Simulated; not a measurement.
# How long does PBE0 take for C3H3ClN2S?

C3H3ClN2S (SMILES Cc1nc(Cl)ns1) has 10 atoms, and is taken here as neutral and with spin multiplicity 3, which need not be its ground state. A run at the PBE0/def2-SVPD level (178 basis functions) took 17 s, on 2 threads of an Arm Neoverse V1. Every run below took under a minute.

Neighbour distances include: C–Cl 1.72 Å, N–S 1.67 Å, C–S 1.75 Å, C–N 1.31 to 1.36 Å. Single point, computed with an electronic-structure code. Settings: def2-SVPD (178 functions); unrestricted. PBE0 took 17 s on 2 threads of an Arm Neoverse V1. Result: energy −1082.91954 hartree.

Another geometry was used too. Neighbour distances include: C–Cl 1.69 Å, N–S 1.63 Å, C–S 1.75 Å, C–N 1.29 to 1.35 Å. Single point, computed with an electronic-structure code. Settings: def2-SVP (121 functions); unrestricted; no search from other starts. r²SCAN-D4 took 6.3 s on 2 threads of an Arm Neoverse V1. Result: energy −1083.26112 hartree.

The PBE0/def2-SVPD run was launched with `dft run input.yaml --threads 2 --pin off --max-ram 4350MiB --events-out events.jsonl --progress --plain --runs-dir runs`.

Each time is the wall time of a single run on a shared host, where other jobs can slow it. The program was a development build of December 2026, and later builds may differ in speed. Unless noted, its times include a search for a lower state from other starts. The results hold for the settings shown, and need not be converged.
